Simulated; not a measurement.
# SnSi2H4Cl at 2 levels of theory: results, times and hardware

SnSi2H4Cl (SMILES [SiH2]=[Sn][SiH2]Cl) has 8 atoms, and is taken here as neutral and with spin multiplicity 2. A run at the r²SCAN-D4/def2-SVP level (100 basis functions) needed 5.4 s, on 2 threads of an Arm Neoverse V2.

Neighbour distances: Sn–Si 2.48 to 2.60 Å, Si–Cl 2.05 Å, Si–H 1.47 Å. Single points, computed with an electronic-structure code. Settings: unrestricted. Hardware for each run: 2 threads of an Arm Neoverse V2.
- r²SCAN-D4 (def2-SVP, 100 functions; no search from other starts; core potential): 5.4 s; energy −1255.55760 hartree
- HF (STO-3G, 58 functions): 3.9 s; energy −6991.40597 hartree

No cost ratio is given, since the runs differ in settings. ⟨S²⟩ of the unrestricted determinant reaches 0.98, against 0.75 for a pure spin state.

The r²SCAN-D4/def2-SVP run was launched with `dft run input.yaml --threads 2 --pin off --max-ram 4350MiB --events-out events.jsonl --progress --plain --runs-dir runs`.

Each time is the wall time of a single run on a shared host, where other jobs can slow it. The program was a development build of December 2026, and later builds may differ in speed. Unless noted, its times include a search for a lower state from other starts. Results belong to these settings; their convergence is not shown here.
